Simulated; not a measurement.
# CH7B2Si: results and run times by method

CH7B2Si (SMILES BC(B)[SiH2+]) has 11 atoms, and is taken here with a charge of +1 and with spin multiplicity 1. A run at the r²SCAN-D4/def2-SVP level (95 basis functions) finished in 0.78 s, on 2 threads of an Intel Xeon 6975P-C (Granite Rapids). Every run below took under ten seconds.

Neighbour distances include: Si–C 1.86 Å, B–C 1.60 Å, Si–H 1.46 Å, C–H 1.10 Å. Single points, computed with an electronic-structure code. Each one ran with 2 threads of an Intel Xeon 6975P-C (Granite Rapids).
- r²SCAN-D4 (def2-SVP, 95 functions; no search from other starts): 0.78 s; energy −380.88915 hartree, HOMO–LUMO gap 3.50 eV
- HF (STO-3G, 31 functions): 0.10 s; energy −375.59550 hartree

No ratio is drawn from the two times, since the runs differ in settings.

The r²SCAN-D4/def2-SVP run was launched with `dft run input.yaml --threads 2 --pin off --max-ram 4350MiB --events-out events.jsonl --progress --plain --runs-dir runs`.

Times are wall-clock times, each measured once on a shared host, where other jobs can slow it. The program was a development build of December 2026, and later builds may differ in speed. Unless noted, its times include a search for a lower state from other starts. Results belong to these settings; their convergence is not shown here.
